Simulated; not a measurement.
# Timings for CH3Ti: PBE, CCSDT(Q) and more

CH3Ti has 5 atoms, and is taken here as neutral and with spin multiplicity 4, which need not be its ground state. A run at the CCSDT(Q)/def2-SVP level (60 basis functions) took 3.1 min, on 1 thread of an Arm Neoverse V2.

Neighbour distances: Ti–C 2.06 Å, C–H 1.10 Å. Single points, run with an electronic-structure code. Settings: def2-SVP (60 functions); unrestricted. Hardware for each run: 1 thread of an Arm Neoverse V2.

| Method | Energy (hartree) | Correlation energy (hartree) | Dipole (D) | Wall time | Notes |
| --- | --- | --- | --- | --- | --- |
| PBE | −888.83836 | – | – | 27 s |  |
| r²SCAN | −889.07342 | – | 1.87 | 70 s | also forces |
| HF | −887.85558 | – | – | 4.3 s |  |
| B3LYP | −889.14879 | – | – | 9.0 s |  |
| BHLYP | −889.08338 | – | – | 11 s |  |
| r²SCAN0 | −889.05428 | – | – | 24 s |  |
| B2PLYP | −888.81829 | – | – | 20 s | 10 frozen orbitals |
| RPA@PBE | −888.19763 | −0.37774 | – | 29 s | 10 frozen orbitals |
| CCSD(T) | −888.06976 | −0.21418 | – | 89 s | 10 frozen orbitals; also forces |
| CCSDT(Q) | −888.07109 | −0.21550 | – | 3.1 min | 10 frozen orbitals |

No ratio to PBE is drawn for the higher levels, because of different settings or searches for a lower state. CCSDT(Q) lies 1.33 millihartree below CCSD(T).

The CCSDT(Q) run was launched with `dft run in.yaml --threads 1 --pin off --events-out ev --progress --plain --max-ram 2393MiB`.

Times are wall-clock times, each measured once on a host shared with other jobs, which makes it rough. The program was a development build of December 2026, and later builds may differ in speed. Unless noted, its times include a search for a lower state from other starts. The results hold for the settings shown, and need not be converged.
